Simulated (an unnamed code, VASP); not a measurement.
# Tl2SbP3 at 2 levels of theory: results, times and hardware

The system is a crystal of composition Tl2SbP3. A relaxation of cell and atoms at the r²SCAN+rVV10 level (6 atoms, 6×6×2 k mesh) needed 37 min in VASP, with 1 MPI rank on an AMD EPYC (Zen 5).

Starting cell: 6 atoms, space group P-4m2, edges of 3.579, 3.579 and 11.430 Å, angles of 90°, 24.40 Å³ per atom. Relaxation of cell and atoms, run with VASP 6.6.1. Settings: plane waves to 550 eV with PAW (P, Sb, Tl_d); a 6×6×2 k mesh; no spin polarisation. r²SCAN+rVV10 took 37 min with 1 MPI rank on an AMD EPYC (Zen 5). Result: relaxed volume 24.98 Å³/atom, no gap.

The time of r²SCAN+rVV10 includes a first relaxation with PBE, which took 6.2 min.

Starting cell: 6 atoms, space group P1, edges of 3.539, 3.563 and 11.423 Å, angles of 90.9°, 90.3° and 90.2°, 24.00 Å³ per atom. Relaxation of cell and atoms, run with the unnamed code. Further output: fields on a grid. Settings: plane waves to 420 eV with PAW; a 6×6×2 k mesh; no spin polarisation; PBEsol. Result: relaxed volume 23.49 Å³/atom, no gap.

Each step of the r²SCAN+rVV10 run was launched with `mpirun -np 1 vasp_std > vasp.out`.

Times are wall-clock times, each measured once on a shared host, where other jobs can slow it. The unnamed code was a development build of December 2026. The results hold for the settings shown, and need not be converged.
